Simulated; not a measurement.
# Timings for GaAlSiNH3: PBE0, CCSD(T) and more

GaAlSiNH3 has 7 atoms, and is taken here as neutral and with spin multiplicity 1. A run at the CCSD(T)/def2-SVP level (97 basis functions) finished in 13 s, on 1 thread of an Intel Xeon Platinum 8259CL (Cascade Lake). Every run below took under a minute.

Neighbour distances include: Ga–N 1.93 Å, Al–Si 2.63 Å, Si–N 1.70 Å, Al–N 1.91 Å. Single points, run with an electronic-structure code. Each run used 1 thread of an Intel Xeon Platinum 8259CL (Cascade Lake).

| Method | Basis | Energy (hartree) | Correlation energy (hartree) | HOMO–LUMO gap (eV) | Dipole (D) | Wall time | Notes |
| --- | --- | --- | --- | --- | --- | --- | --- |
| PBE0 | def2-TZVPD (204 functions) | −2512.84067 | – | 4.67 | 2.16 | 17 s | also forces |
| MP2 | def2-TZVPP (205 functions) | −2510.96393 | −0.59808 | – | – | 14 s | 20 frozen orbitals |
| CCSD(T) | def2-SVP (97 functions) | −2510.42640 | −0.56322 | – | – | 13 s | 20 frozen orbitals |

No ratio to PBE0/def2-TZVPD is drawn for MP2/def2-TZVPP or CCSD(T)/def2-SVP, since the runs differ in settings.

The CCSD(T)/def2-SVP run was launched with `dft run input.yaml --threads 1 --pin off --max-ram 2610MiB --events-out events.jsonl --progress --plain --runs-dir runs`.

Each time is the wall time of a single run on a host shared with other jobs, which makes it rough. The program was a development build of December 2026, and later builds may differ in speed. Unless noted, its times include a search for a lower state from other starts. Results belong to these settings; their convergence is not shown here.
